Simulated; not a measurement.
# What HF and r²SCAN cost for C4H4BrClSi

C4H4BrClSi (SMILES Cl[SiH]1C=CC=C1Br) has 11 atoms, and is taken here as neutral and with spin multiplicity 1. A run at the r²SCAN-D4/def2-SVP level (144 basis functions) took 8.7 s, on 2 threads of an Intel Xeon at 2.5 GHz (Skylake/Cascade Lake). Every run below took under ten seconds.

Neighbour distances include: C–Br 1.89 Å, Si–Cl 2.01 Å, Si–C 1.89 to 1.91 Å, C–C 1.34 to 1.45 Å. Single points, run with an electronic-structure code. Hardware for each run: 2 threads of an Intel Xeon at 2.5 GHz (Skylake/Cascade Lake).
- r²SCAN-D4 (def2-SVP, 144 functions; no search from other starts): 8.7 s; energy −3477.88036 hartree, HOMO–LUMO gap 2.98 eV
- HF (STO-3G, 60 functions): 1.9 s; energy −3436.81545 hartree

No cost ratio is given, since the runs differ in settings.

The r²SCAN-D4/def2-SVP run was launched with `dft run input.yaml --threads 2 --pin off --max-ram 5220MiB --events-out events.jsonl --progress --plain --runs-dir runs`.

Times are wall-clock times, each measured once on a host shared with other jobs, which makes it rough. The times of the program are those of a development build of December 2026. Unless noted, its times include a search for a lower state from other starts. The results hold for the settings shown, and need not be converged.
